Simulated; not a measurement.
# Timings for BaHO: PBE, B2PLYP and more

BaHO has 3 atoms, and is taken here with a charge of +1 and with spin multiplicity 1. A run at the B2PLYP/def2-TZVPP level took 2.6 s, on 2 threads of an Arm Neoverse N1. Every run below took under ten seconds.

Neighbour distances: Ba–O 2.18 Å, O–H 0.95 Å. Single points, computed with an electronic-structure code. Settings: def2-TZVPP; core potential. Each run used 2 threads of an Arm Neoverse N1.
- PBE-D4: 1.2 s; energy −101.15967 hartree
- r²SCAN-D4: 2.5 s; energy −101.19375 hartree
- B3LYP-D4: 1.6 s; energy −101.23303 hartree
- PBE0-D4: 1.3 s; energy −101.13694 hartree
- ωB97M-V: 8.1 s; energy −101.12397 hartree
- B2PLYP (1 frozen orbital): 2.6 s; energy −101.08461 hartree

With matching settings and hardware, r²SCAN-D4 took about 2.0 times as long as PBE-D4, ωB97M-V about 6.6 times and B2PLYP about 2.1 times.

The B2PLYP run was launched with `dft run input.yaml --threads 2 --pin off --max-ram 5120MiB --backend cpu --events-out ev --progress --plain --runs-dir out`.

Times are wall-clock times, each measured once on a shared host, where other jobs can slow it. The program was a development build of December 2026, and later builds may differ in speed. Unless noted, its times include a search for a lower state from other starts. The results hold for the settings shown, and need not be converged.
